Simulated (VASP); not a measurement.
# The cost of calculations on TbTl

The system is a crystal of composition TbTl. A run at the PBE0 level (2 atoms, 4×4×4 k mesh) took 21 min in VASP, with 4 MPI ranks on an Intel Xeon Platinum 8375C (Ice Lake).

Cell: 2 atoms, space group Pm-3m, edges of 3.760 Å, angles of 90°, 26.58 Å³ per atom. Single points with populations, computed with VASP 6.6.1. Settings: plane waves to 520 eV with PAW (Tb, Tl_d); spin-polarised.

| Method | k mesh | Gap (eV) | Pressure (GPa) | Net moment (μB) | Wall time | Hardware | Notes |
| --- | --- | --- | --- | --- | --- | --- | --- |
| PBE | 7×7×7 | none | 4.0 | 6.08 | 5.6 min | 1 MPI rank, Intel Xeon Platinum 8375C (Ice Lake) |  |
| r²SCAN | 7×7×7 | none | 1.8 | 6.31 | 2.8 min | 1 MPI rank, Intel Xeon 6975P-C (Granite Rapids) | also fields on a grid |
| PBE0 | 4×4×4 | none | 2.7 | 6.37 | 21 min | 4 MPI ranks, Intel Xeon Platinum 8375C (Ice Lake) |  |

No ratio to PBE is drawn for r²SCAN or PBE0, since the runs differ in hardware and settings. The time of PBE0 includes a first step with PBE, which took 30 s.

The starting cell is the same as above. Relaxations of cell and atoms, computed with VASP 6.6.1. Further output: populations. Settings: plane waves to 600 eV with PAW (Tb, Tl_d); a 7×7×7 k mesh; spin-polarised.

| Method | Relaxed volume (Å³/atom) | Gap (eV) | Net moment (μB) | Wall time | Hardware |
| --- | --- | --- | --- | --- | --- |
| PBE-D4 | 27.47 | none | 6.06 | 8.2 min | 1 MPI rank, Intel Xeon Platinum 8375C (Ice Lake) |
| r²SCAN | 27.35 | none | 6.28 | 10 min | 1 MPI rank, Intel Xeon 6975P-C (Granite Rapids) |

No ratio is drawn from the two times, since the runs differ in hardware and settings.

Each step of the PBE0 run was launched with `mpirun -np 4 vasp_std > vasp.out`.

Times are wall-clock times, each measured once on a shared host, where other jobs can slow it. Some runs may not have reached the lowest state. Results belong to these settings; their convergence is not shown here.
